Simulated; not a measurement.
# CH3FGaO: results and run times by method

CH3FGaO has 7 atoms, and is taken here with a charge of +1 and with spin multiplicity 1. A run at the CCSD(T)/def2-TZVP level (159 basis functions) needed 35 s, on 2 threads of an Intel Xeon Platinum 8259CL (Cascade Lake).

Neighbour distances include: Ga–F 2.02 Å, C–F 1.63 Å, C–O 1.30 Å, O–H 0.97 Å. Single points, run with an electronic-structure code. Hardware for each run: 2 threads of an Intel Xeon Platinum 8259CL (Cascade Lake).

| Method | Basis | Energy (hartree) | Correlation energy (hartree) | HOMO–LUMO gap (eV) | Wall time | Notes |
| --- | --- | --- | --- | --- | --- | --- |
| PBE0 | def2-TZVPD (198 functions) | −2139.21048 | – | 7.33 | 5.7 s | also forces |
| CCSD(T) | def2-TZVP (159 functions) | −2137.92258 | −0.87659 | – | 35 s | 12 frozen orbitals |

No ratio is drawn from the two times, since the runs differ in settings.

The CCSD(T)/def2-TZVP run was launched with `dft run input.yaml --threads 2 --pin off --max-ram 4350MiB --events-out events.jsonl --progress --plain --runs-dir runs`.

Times are wall-clock times, each measured once on a shared host, where other jobs can slow it. The times of the program are those of a development build of December 2026. Unless noted, its times include a search for a lower state from other starts. Results belong to these settings; their convergence is not shown here.
